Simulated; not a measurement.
# How long does PBE0 take for CuPBrF3?

CuPBrF3 has 6 atoms, and is taken here with a charge of −1 and with spin multiplicity 2. A run at the PBE0/def2-SVPD level (168 basis functions) took 23 s, on 2 threads of an Arm Neoverse V1. Every run below took under a minute.

Neighbour distances: Cu–Br 2.21 Å, Cu–P 2.14 Å, P–F 1.57 Å. Single point, computed with an electronic-structure code. Settings: def2-SVPD (168 functions); unrestricted; no search from other starts. PBE0 took 23 s on 2 threads of an Arm Neoverse V1. Result: energy −4853.94104 hartree.

Another geometry was used too. Neighbour distances: Cu–Br 2.21 Å, Cu–P 2.13 Å, P–F 1.55 Å. Single point with forces, computed with an electronic-structure code. Settings: pcseg-2 (223 functions); unrestricted. LDA took 29 s on 4 threads of an Arm Neoverse V2. Result: energy −4846.59428 hartree.

The PBE0/def2-SVPD run was launched with `dft run input.yaml --threads 2 --pin off --max-ram 5220MiB --events-out events.jsonl --progress --plain --runs-dir runs`.

Times are wall-clock times, each measured once on a host shared with other jobs, which makes it rough. The program was a development build of December 2026, and later builds may differ in speed. Unless noted, its times include a search for a lower state from other starts. The results hold for the settings shown, and need not be converged.
